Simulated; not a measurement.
AlBH2ClF at 6 levels of theory: results, times and hardware

AlBH2ClF (SMILES F[B]([AlH2])Cl) has 6 atoms, and is taken here as neutral and with spin multiplicity 1. A run at the CCSD(T)/def2-TZVPP level (174 basis functions) needed 11 s, on 2 threads of an Intel Xeon 6975P-C (Granite Rapids). Every run below took under a minute.

Neighbour distances: B–Cl 1.77 Å, Al–B 2.14 Å, B–F 1.32 Å, Al–H 1.59 Å. Single points, computed with an electronic-structure code. Settings: def2-TZVPP (174 functions). Each one ran with 2 threads of an Intel Xeon 6975P-C (Granite Rapids).

Method     Energy (hartree)  Correlation energy (hartree)  HOMO–LUMO gap (eV)  Wall time  Notes
PBE-D4     −828.20091        –                             –                   0.85 s
r²SCAN-D4  −828.54514        –                             –                   1.6 s
B3LYP-D4   −828.71407        –                             –                   1.3 s
PBE0-D4    −828.26622        –                             5.90                1.3 s
ωB97M-V    −828.58449        –                             –                   3.3 s
CCSD(T)    −827.51810        −0.66800                      –                   11 s       12 frozen orbitals

With matching settings and hardware, ωB97M-V took about 2.1 times as long as r²SCAN-D4, and CCSD(T) about 6.8 times.

The CCSD(T) run was launched with:
    dft run in.yaml --threads 2 --pin off --events-out ev --progress --plain --max-ram 4352MiB

Times are wall-clock times, each measured once on a shared host, where other jobs can slow it. The times of the program are those of a development build of December 2026. Unless noted, its times include a search for a lower state from other starts. The results hold for the settings shown, and need not be converged.
